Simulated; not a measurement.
# Timings for Li9Si: PBE, PBE0 and more

Li9Si has 10 atoms, and is taken here as neutral and with spin multiplicity 2. A run at the PBE0-D4/def2-TZVPD level (196 basis functions) needed 21 s, on 4 threads of an Arm Neoverse V1, building on an earlier run. Every run below took under a minute.

Neighbour distances: Li–Si 2.47 to 2.63 Å, Li–Li 2.78 to 3.18 Å. Single points, computed with an electronic-structure code. Settings: def2-TZVPD (196 functions); unrestricted; no search from other starts; started from an earlier run. Each run used 4 threads of an Arm Neoverse V1.
- PBE-D4: 17 s; energy −356.87846 hartree
- r²SCAN-D4: 37 s; energy −357.14789 hartree
- PBE0-D4: 21 s; energy −356.93652 hartree

No ratio to PBE-D4 is drawn for r²SCAN-D4 or PBE0-D4, because of a start from an earlier run. ⟨S²⟩ of the unrestricted determinant reaches 1.25, against 0.75 for a pure spin state.

The PBE0-D4 run was launched with `dft run in.yaml --threads 4 --pin off --events-out ev --progress --plain --max-ram 3916MiB`.

Times are wall-clock times, each measured once on a shared host, where other jobs can slow it. The program was a development build of December 2026, and later builds may differ in speed. Results belong to these settings; their convergence is not shown here.
